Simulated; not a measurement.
# C3H4F at 2 levels of theory: results, times and hardware

C3H4F (SMILES F[C-]1CC1) has 8 atoms, and is taken here with a charge of −1 and with spin multiplicity 1. A run at the r²SCAN-D4/def2-SVPD level (115 basis functions) finished in 2.8 s, on 2 threads of an Arm Neoverse N1.

Neighbour distances: C–F 1.51 Å, C–C 1.50 to 1.52 Å, C–H 1.09 Å. Single points, run with an electronic-structure code. Hardware for each run: 2 threads of an Arm Neoverse N1.

| Method | Basis | Energy (hartree) | Wall time | Notes |
| --- | --- | --- | --- | --- |
| r²SCAN-D4 | def2-SVPD (115 functions) | −216.20864 | 2.8 s | no search from other starts |
| HF | STO-3G (24 functions) | −212.29737 | 0.16 s |  |

No cost ratio is given, since the runs differ in settings.

The r²SCAN-D4/def2-SVPD run was launched with `dft run input.yaml --threads 2 --pin off --max-ram 4350MiB --events-out events.jsonl --progress --plain --runs-dir runs`.

Times are wall-clock times, each measured once on a host shared with other jobs, which makes it rough. The times of the program are those of a development build of December 2026. Unless noted, its times include a search for a lower state from other starts. Results belong to these settings; their convergence is not shown here.
